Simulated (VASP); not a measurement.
# What PBE and r²SCAN cost for Mg7Te

The system is a crystal of composition Mg7Te. A run at the r²SCAN level (8 atoms, 6×6×6 k mesh) took 6.9 min in VASP, with 1 MPI rank on an AMD EPYC (Zen 5). Every run below took under ten minutes.

Cell: 8 atoms, space group P-6m2, edges of 6.361, 6.361 and 5.381 Å, angles of 90°, 90° and 120°, 23.57 Å³ per atom. Single points with forces and stress, computed with VASP 6.6.1. Settings: a 6×6×6 k mesh; no spin polarisation.

| Method | Basis | Gap (eV) | Pressure (GPa) | Largest force (eV/Å) | Wall time | Hardware |
| --- | --- | --- | --- | --- | --- | --- |
| PBE | PAW (Mg, Te), 520 eV | none | −0.1 | 0.004 | 2.4 min | 1 MPI rank, Intel Xeon Platinum 8259CL (Cascade Lake) |
| r²SCAN | PAW (Mg, Te), 660 eV | none | −1.0 | 0.011 | 6.9 min | 1 MPI rank, AMD EPYC (Zen 5) |

No ratio is drawn from the two times, since the runs differ in hardware and settings. The time of r²SCAN includes a first step with PBE, which took 97 s.

Each step of the r²SCAN run was launched with `mpirun -np 1 vasp_std > vasp.out`.

Each time is the wall time of a single run on a shared host, where other jobs can slow it. The results hold for the settings shown, and need not be converged.
